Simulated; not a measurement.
# What PBE and PBE0 cost for TaNHF3

TaNHF3 has 6 atoms, and is taken here with a charge of +1 and with spin multiplicity 2. A run at the PBE0-D4/def2-TZVP level (170 basis functions) took 61 s, on 2 threads of an Arm Neoverse V1, building on an earlier run. Every run below took under five minutes.

Neighbour distances: Ta–F 1.89 Å, Ta–N 1.76 Å, N–H 1.01 Å. Single points, computed with an electronic-structure code. Settings: def2-TZVP (170 functions); unrestricted; no search from other starts; core potential; started from an earlier run. Hardware for each run: 2 threads of an Arm Neoverse V1.
- PBE-D4: 15 s; energy −411.62680 hartree
- r²SCAN-D4: 70 s; energy −411.81383 hartree
- PBE0-D4: 61 s; energy −411.55993 hartree

No ratio to PBE-D4 is drawn for r²SCAN-D4 or PBE0-D4, because of a start from an earlier run.

The PBE0-D4 run was launched with `dft run in.yaml --threads 2 --pin off --events-out ev --progress --plain --max-ram 4352MiB`.

Each time is the wall time of a single run on a shared host, where other jobs can slow it. The program was a development build of December 2026, and later builds may differ in speed. The results hold for the settings shown, and need not be converged.
